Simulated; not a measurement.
# How long does CCSD(T) take for CH3F2Si?

CH3F2Si has 7 atoms, and is taken here as neutral and with spin multiplicity 2. A run at the CCSD(T)/def2-SVP level (75 basis functions) finished in 15 s, on 1 thread of an Arm Neoverse V1. Every run below took under a minute.

Neighbour distances: Si–F 1.62 Å, Si–C 1.83 Å, Si–H 1.48 Å, C–H 1.10 Å. Single points, run with an electronic-structure code. Settings: def2-SVP (75 functions); unrestricted. Each one ran with 1 thread of an Arm Neoverse V1.

| Method | Energy (hartree) | Correlation energy (hartree) | Wall time | Notes |
| --- | --- | --- | --- | --- |
| BLYP | −528.82554 | – | 2.9 s |  |
| SVWN5 | −526.06189 | – | 1.3 s |  |
| r²SCAN | −528.74248 | – | 6.6 s |  |
| HF | −527.23321 | – | 0.91 s |  |
| B3LYP | −528.89317 | – | 3.6 s |  |
| PBE0-D4 | −528.51527 | – | 3.6 s |  |
| ωB97M-V | −528.77766 | – | 17 s |  |
| B2PLYP | −528.55550 | – | 3.9 s | 8 frozen orbitals |
| MP2 | −527.80913 | −0.57592 | 1.0 s | 8 frozen orbitals |
| RPA@PBE | −528.09812 | −0.90428 | 3.6 s | 8 frozen orbitals |
| CCSD(T) | −527.84998 | −0.61677 | 15 s | 8 frozen orbitals |

No ratio to BLYP is drawn for the higher levels, because of different settings or searches for a lower state. MP2 gives 93 % of the correlation energy of CCSD(T).

The CCSD(T) run was launched with `dft run input.yaml --threads 1 --pin off --max-ram 3480MiB --events-out events.jsonl --progress --plain --runs-dir runs`.

Times are wall-clock times, each measured once on a shared host, where other jobs can slow it. The program was a development build of December 2026, and later builds may differ in speed. Unless noted, its times include a search for a lower state from other starts. Results belong to these settings; their convergence is not shown here.
